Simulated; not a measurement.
C4H15GeN3 at 3 levels of theory: results, times and hardware

C4H15GeN3 has 23 atoms, and is taken here with a charge of +1 and with spin multiplicity 2. A run at the PBE0-D4/def2-TZVP level (355 basis functions) finished in 87 s, on 4 threads of an Intel Xeon at 2.5 GHz.

Neighbour distances include: Ge–N 1.84 to 1.86 Å, Ge–C 1.96 Å, C–N 1.45 Å, N–H 1.02 to 1.03 Å. Single points, run with an electronic-structure code. Settings: def2-TZVP (355 functions); unrestricted; no search from other starts. Hardware for each run: 4 threads of an Intel Xeon at 2.5 GHz.

Method    Energy (hartree)  Wall time  Notes
PBE-D4    −2401.86941       35 s       started from an earlier run
BHLYP-D4  −2402.36605       1.8 min    started from an earlier run
PBE0-D4   −2401.94366       87 s

No ratio to PBE-D4 is drawn for BHLYP-D4 or PBE0-D4, because of different settings or a start from an earlier run.

The PBE0-D4 run was launched with:
    dft run in.yaml --threads 4 --pin off --events-out ev --progress --plain --max-ram 4787MiB

Each time is the wall time of a single run on a host shared with other jobs, which makes it rough. The program was a development build of December 2026, and later builds may differ in speed. Results belong to these settings; their convergence is not shown here.
